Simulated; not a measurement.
# C2H6BFSi: results and run times by method

C2H6BFSi (SMILES BC1C[SiH]1F) has 11 atoms, and is taken here as neutral and with spin multiplicity 1. A run at the CCSD(T)/def2-TZVPP level (250 basis functions) took 3.3 min, on 4 threads of an Arm Neoverse N1. Every run below took under five minutes.

Neighbour distances include: Si–F 1.59 Å, Si–C 1.81 to 1.88 Å, C–C 1.56 Å, B–C 1.50 Å. Single points, computed with an electronic-structure code. Each run used 4 threads of an Arm Neoverse N1.

| Method | Basis | Energy (hartree) | Correlation energy (hartree) | HOMO–LUMO gap (eV) | Dipole (D) | Wall time | Notes |
| --- | --- | --- | --- | --- | --- | --- | --- |
| PBE-D4 | def2-TZVPP (250 functions) | −493.71929 | – | 4.46 | 2.42 | 4.2 s | also forces |
| r²SCAN-D4 | def2-TZVPP (250 functions) | −493.98265 | – | 4.99 | 2.38 | 8.0 s | also forces |
| B3LYP-D4 | def2-TZVPP (250 functions) | −494.15702 | – | 6.08 | 2.39 | 7.0 s | also forces |
| PBE0-D4 | def2-TZVPP (250 functions) | −493.76778 | – | 6.48 | – | 4.6 s |  |
| ωB97X-V | def2-TZVPP (250 functions) | −494.00716 | – | 10.83 | – | 11 s |  |
| B2PLYP | def2-TZVPP (250 functions) | −493.83825 | – | – | – | 8.5 s | 9 frozen orbitals |
| MP2 | def2-QZVPP (478 functions) | −493.27843 | −0.86917 | – | – | 33 s | 9 frozen orbitals |
| CCSD(T) | def2-TZVPP (250 functions) | −493.27083 | −0.88042 | – | – | 3.3 min | 9 frozen orbitals |

At the same numerical settings on the same kind of machine, r²SCAN-D4/def2-TZVPP took about 1.9 times as long as PBE-D4/def2-TZVPP, and B3LYP-D4/def2-TZVPP about 1.7 times. No ratio to PBE-D4/def2-TZVPP is drawn for the other higher levels, since the runs differ in settings.

The CCSD(T)/def2-TZVPP run was launched with `dft run in.yaml --threads 4 --pin off --events-out ev --progress --plain --max-ram 10444MiB`.

Times are wall-clock times, each measured once on a host shared with other jobs, which makes it rough. The times of the program are those of a development build of December 2026. Unless noted, its times include a search for a lower state from other starts. The results hold for the settings shown, and need not be converged.
